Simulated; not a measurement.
# Timings for C6H20N2O2Si2W: PBE, PBE-QIDH and more

C6H20N2O2Si2W has 33 atoms, and is taken here as neutral and with spin multiplicity 3, which need not be its ground state. A run at the PBE-QIDH/def2-mTZVPP level (400 basis functions) needed 24 s, on one NVIDIA H100 GPU and 2 threads of an AMD EPYC 7R13 (Zen 3). Every run below took under a minute.

Neighbour distances include: W–Si 3.38 Å, W–O 1.90 Å, W–N 1.77 to 1.78 Å, Si–O 1.71 Å. Single points, computed with an electronic-structure code. Settings: unrestricted; no search from other starts; core potential. Each one ran with one NVIDIA H100 GPU and 2 threads of an AMD EPYC 7R13 (Zen 3).

| Method | Basis | Energy (hartree) | Wall time | Notes |
| --- | --- | --- | --- | --- |
| PBE-D4 | def2-TZVP (544 functions) | −1146.26087 | 11 s | density fitting; started from an earlier run |
| r²SCAN-D4 | def2-TZVP (544 functions) | −1146.83546 | 14 s | density fitting; started from an earlier run |
| PBE0-D4 | def2-TZVP (544 functions) | −1146.29286 | 11 s | density fitting |
| PBE-QIDH | def2-mTZVPP (400 functions) | −1145.69567 | 24 s | 20 frozen orbitals |

No ratio to PBE-D4/def2-TZVP is drawn for r²SCAN-D4/def2-TZVP, PBE0-D4/def2-TZVP or PBE-QIDH/def2-mTZVPP, because of different settings or a start from an earlier run.

The PBE-QIDH/def2-mTZVPP run was launched with `dft run in.yaml --threads 2 --pin off --events-out ev --progress --plain --max-ram 32768MiB --backend cuda --devices 0, --max-vram 18GiB`.

Times are wall-clock times, each measured once on a host shared with other jobs, which makes it rough. Other jobs may have used the GPU too. The times of the program are those of a development build of December 2026. The results hold for the settings shown, and need not be converged.
